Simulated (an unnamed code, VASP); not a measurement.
# Timings for PtTl2Sb2: r²SCAN

The system is a crystal of composition PtTl2Sb2. A relaxation of cell and atoms at the r²SCAN+rVV10 level (10 atoms, 4×4×4 k mesh) finished in 5.1 min in the unnamed code, on 4 threads of an Arm Neoverse V1.

Starting cell: 10 atoms, space group Cmcm, edges of 7.833, 7.833 and 5.869 Å, angles of 90°, 90° and 131°, 27.17 Å³ per atom. Relaxation of cell and atoms, run with the unnamed code. Settings: plane waves to 500 eV with PAW; a 4×4×4 k mesh; no spin polarisation. r²SCAN+rVV10 took 5.1 min on 4 threads of an Arm Neoverse V1. Result: relaxed volume 28.43 Å³/atom, no gap.

The cell is the same as at the start above. Single point with forces and stress, run with VASP 6.6.1. Settings: plane waves to 500 eV with PAW (Pt, Sb, Tl_d); a 4×4×4 k mesh; no spin polarisation; PBEsol, with 1 MPI rank on an Intel Xeon (Emerald Rapids). Result: no gap, pressure −0.1 GPa, largest force 0.012 eV/Å.

The r²SCAN+rVV10 run was launched with `dft run input.yaml --threads 4 --pin off --max-ram 4608MiB --backend cpu --events-out ev --progress --plain --runs-dir out`.

Times are wall-clock times, each measured once on a host shared with other jobs, which makes it rough. The unnamed code was a development build of December 2026, and later builds may differ in speed. The results hold for the settings shown, and need not be converged.
